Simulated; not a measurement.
# B2NH5O: results and run times by method

B2NH5O (SMILES B=O.BN) has 9 atoms, and is taken here as neutral and with spin multiplicity 1. A run at the r²SCAN-D4/def2-SVP level (81 basis functions) needed 1.1 s, on 2 threads of an Arm Neoverse V1. Every run below took under ten seconds.

Neighbour distances: B–O 1.19 Å, B–N 1.38 Å, N–H 1.01 Å, B–H 1.14 to 1.17 Å. No bond of normal length joins BHO and BNH4, which come within 3.03 Å. Single points, run with an electronic-structure code. Each one ran with 2 threads of an Arm Neoverse V1.
- r²SCAN-D4 (def2-SVP, 81 functions; no search from other starts): 1.1 s; energy −182.49593 hartree
- HF (STO-3G, 25 functions): 0.08 s; energy −179.29235 hartree

No cost ratio is given, since the runs differ in settings.

The r²SCAN-D4/def2-SVP run was launched with `dft run input.yaml --threads 2 --pin off --max-ram 4350MiB --events-out events.jsonl --progress --plain --runs-dir runs`.

Times are wall-clock times, each measured once on a host shared with other jobs, which makes it rough. The program was a development build of December 2026, and later builds may differ in speed. Unless noted, its times include a search for a lower state from other starts. Results belong to these settings; their convergence is not shown here.
